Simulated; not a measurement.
# Timings for GeBr2Cl2: PBE0 and PBE0-DH

GeBr2Cl2 has 5 atoms, and is taken here with a charge of −1 and with spin multiplicity 2. A run at the PBE0-DH/cc-pVTZ-DK level (197 basis functions) took 16 s, on 4 threads of an Arm Neoverse V2. Every run below took under a minute.

Neighbour distances: Ge–Br 2.28 Å, Ge–Cl 2.13 Å. Single point, run with an electronic-structure code. Settings: def2-TZVPD (260 functions); unrestricted; no search from other starts. PBE0 took 18 s on 2 threads of an Arm Neoverse V1. Result: energy −8144.81058 hartree.

Another geometry was used too. Neighbour distances: Ge–Br 2.27 Å, Ge–Cl 2.12 Å. Single point, run with an electronic-structure code. Settings: cc-pVTZ-DK (197 functions); unrestricted. PBE0-DH (37 frozen orbitals) took 16 s on 4 threads of an Arm Neoverse V2. Result: energy −8233.30708 hartree.

The PBE0-DH/cc-pVTZ-DK run was launched with `dft run in.yaml --threads 4 --pin off --events-out ev --progress --plain --max-ram 11315MiB`.

Times are wall-clock times, each measured once on a shared host, where other jobs can slow it. The times of the program are those of a development build of December 2026. Unless noted, its times include a search for a lower state from other starts. The results hold for the settings shown, and need not be converged.
